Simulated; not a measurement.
# How long does CCSD(T) take for CH6BSi?

CH6BSi has 9 atoms, and is taken here with a charge of +1 and with spin multiplicity 1. A run at the CCSD(T)/def2-TZVPP level (188 basis functions) finished in 25 s, on 2 threads of an Arm Neoverse V2.

Neighbour distances include: Si–C 1.82 Å, B–Si 1.99 Å, Si–H 1.48 Å, C–H 1.09 to 1.10 Å. Single points, run with an electronic-structure code. Settings: def2-TZVPP (188 functions). Each run used 2 threads of an Arm Neoverse V2.
- PBE-D4: 1.6 s; energy −355.49101 hartree
- r²SCAN-D4: 3.0 s; energy −355.67250 hartree
- B3LYP-D4: 2.2 s; energy −355.78907 hartree
- PBE0-D4: 2.3 s; energy −355.53702 hartree, HOMO–LUMO gap 6.05 eV
- ωB97M-V: 7.0 s; energy −355.67654 hartree
- CCSD(T) (7 frozen orbitals): 25 s; energy −355.13530 hartree, correlation energy −0.42937 hartree

With matching settings and hardware, r²SCAN-D4 took about 1.8 times as long as PBE-D4, ωB97M-V about 4.2 times and CCSD(T) about 15 times.

The CCSD(T) run was launched with `dft run in.yaml --threads 2 --pin off --events-out ev --progress --plain --max-ram 4352MiB`.

Each time is the wall time of a single run on a host shared with other jobs, which makes it rough. The program was a development build of December 2026, and later builds may differ in speed. Unless noted, its times include a search for a lower state from other starts. Results belong to these settings; their convergence is not shown here.
